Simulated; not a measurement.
# The cost of calculations on GaH4

GaH4 has 5 atoms, and is taken here as neutral and with spin multiplicity 2. A run at the CCSDT(Q)/aug-cc-pVDZ level (72 basis functions) needed 17 s, on one NVIDIA H100 GPU and 2 threads of an AMD EPYC 7R13 (Zen 3).

Neighbour distances: Ga–H 1.53 Å, H–H 0.77 Å. No bond of normal length joins GaH2 and H2, which come within 2.20 Å. Single points, run with an electronic-structure code. Settings: aug-cc-pVDZ (72 functions); unrestricted.

| Method | Energy (hartree) | Correlation energy (hartree) | Wall time | Hardware | Notes |
| --- | --- | --- | --- | --- | --- |
| PBE | −1926.79560 | – | 1.9 s | 1 thread, AMD EPYC 7R13 (Zen 3) |  |
| revPBE | −1926.96311 | – | 2.3 s | 1 thread, AMD EPYC 7R13 (Zen 3) |  |
| r²SCAN | −1927.08545 | – | 4.0 s | 1 thread, AMD EPYC 7R13 (Zen 3) |  |
| HF | −1925.42203 | – | 1.5 s | 1 thread, AMD EPYC 7R13 (Zen 3) |  |
| B3LYP | −1927.15833 | – | 2.9 s | 1 thread, AMD EPYC 7R13 (Zen 3) |  |
| PBE0 | −1926.84042 | – | 2.6 s | 1 thread, AMD EPYC 7R13 (Zen 3) |  |
| ωB97M-V | −1926.97072 | – | 8.5 s | 1 thread, AMD EPYC 7R13 (Zen 3) |  |
| B2PLYP | −1926.67000 | – | 3.1 s | 1 thread, AMD EPYC 7R13 (Zen 3) | 14 frozen orbitals |
| RPA@PBE | −1925.61711 | −0.21914 | 3.7 s | 1 thread, AMD EPYC 7R13 (Zen 3) | 14 frozen orbitals |
| CCSD(T) | −1925.54425 | −0.12222 | 5.5 s | 1 thread, AMD EPYC 7R13 (Zen 3) | 14 frozen orbitals |
| CCSDT(Q) | −1925.54490 | −0.12287 | 17 s | 1 × NVIDIA H100 + 2 threads, AMD EPYC 7R13 (Zen 3) | 14 frozen orbitals |

No ratio to PBE is drawn for the higher levels, because of different hardware or searches for a lower state. CCSDT(Q) lies 0.65 millihartree below CCSD(T).

The CCSDT(Q) run was launched with `dft run in.yaml --threads 2 --pin off --events-out ev --progress --plain --max-ram 49920MiB --backend cuda --devices 0, --max-vram 37GiB`.

Each time is the wall time of a single run on a host shared with other jobs, which makes it rough. Other jobs may have used the GPU too. The times of the program are those of a development build of December 2026. Unless noted, its times include a search for a lower state from other starts. The results hold for the settings shown, and need not be converged.
